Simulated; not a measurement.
# CH7BSiZn at 8 levels of theory: results, times and hardware

CH7BSiZn (SMILES C[SiH2][BH][ZnH]) has 11 atoms, and is taken here as neutral and with spin multiplicity 1. A run at the CCSD(T)/def2-TZVPP level (266 basis functions) finished in 3.3 min, on 4 threads of an Arm Neoverse V1. Every run below took under five minutes.

Neighbour distances include: Zn–B 2.08 Å, Si–C 1.88 Å, B–Si 2.00 Å, Zn–H 1.56 Å. Single points, computed with an electronic-structure code. Each one ran with 4 threads of an Arm Neoverse V1.

| Method | Basis | Energy (hartree) | Correlation energy (hartree) | HOMO–LUMO gap (eV) | Dipole (D) | Wall time | Notes |
| --- | --- | --- | --- | --- | --- | --- | --- |
| PBE-D4 | def2-TZVPP (266 functions) | −2135.50647 | – | 2.12 | 0.54 | 3.2 s | also forces |
| r²SCAN-D4 | def2-TZVPP (266 functions) | −2135.94212 | – | 2.60 | 0.51 | 6.5 s | also forces |
| PBE0-D4 | def2-TZVPP (266 functions) | −2135.57132 | – | 4.09 | – | 4.0 s |  |
| ωB97M-V | def2-TZVPP (266 functions) | −2135.85561 | – | 8.07 | 0.45 | 15 s | also forces |
| ωB97X-V | def2-TZVPP (266 functions) | −2135.79811 | – | 8.47 | – | 10 s |  |
| B2PLYP | def2-TZVPP (266 functions) | −2135.55318 | – | – | – | 7.0 s | 16 frozen orbitals |
| MP2 | def2-QZVPP (494 functions) | −2134.36950 | −0.97965 | – | – | 28 s | 16 frozen orbitals |
| CCSD(T) | def2-TZVPP (266 functions) | −2134.29173 | −0.95493 | – | – | 3.3 min | 16 frozen orbitals |

With matching settings and hardware, r²SCAN-D4/def2-TZVPP took about 2.1 times as long as PBE-D4/def2-TZVPP, and ωB97M-V/def2-TZVPP about 4.6 times. No ratio to PBE-D4/def2-TZVPP is drawn for the other higher levels, since the runs differ in settings.

The CCSD(T)/def2-TZVPP run was launched with `dft run in.yaml --threads 4 --pin off --events-out ev --progress --plain --max-ram 10444MiB`.

Times are wall-clock times, each measured once on a host shared with other jobs, which makes it rough. The program was a development build of December 2026, and later builds may differ in speed. Unless noted, its times include a search for a lower state from other starts. The results hold for the settings shown, and need not be converged.
